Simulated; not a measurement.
# Timings for GeSiH4O: PBE, CCSD(T) and more

GeSiH4O has 7 atoms, and is taken here as neutral and with spin multiplicity 1. A run at the CCSD(T)/def2-TZVPP level (177 basis functions) needed 66 s, on 2 threads of an Arm Neoverse V1.

Neighbour distances include: Ge–Si 2.30 Å, Si–O 1.64 Å, Ge–H 1.60 to 1.84 Å, Si–H 1.49 to 1.69 Å. Single points, run with an electronic-structure code. Settings: def2-TZVPP (177 functions). Each one ran with 2 threads of an Arm Neoverse V1.

| Method | Energy (hartree) | Correlation energy (hartree) | HOMO–LUMO gap (eV) | Wall time | Notes |
| --- | --- | --- | --- | --- | --- |
| PBE-D4 | −2443.62967 | – | – | 2.5 s |  |
| r²SCAN-D4 | −2444.09702 | – | – | 5.0 s |  |
| B3LYP-D4 | −2444.24885 | – | – | 3.9 s |  |
| PBE0-D4 | −2443.70649 | – | 5.42 | 3.7 s |  |
| ωB97M-V | −2444.00117 | – | – | 12 s |  |
| CCSD(T) | −2442.18953 | −0.66556 | – | 66 s | 15 frozen orbitals |

At the same numerical settings on the same kind of machine, r²SCAN-D4 took about 2.0 times as long as PBE-D4, ωB97M-V about 4.9 times and CCSD(T) about 27 times.

The CCSD(T) run was launched with `dft run in.yaml --threads 2 --pin off --events-out ev --progress --plain --max-ram 4352MiB`.

Each time is the wall time of a single run on a host shared with other jobs, which makes it rough. The program was a development build of December 2026, and later builds may differ in speed. Unless noted, its times include a search for a lower state from other starts. The results hold for the settings shown, and need not be converged.
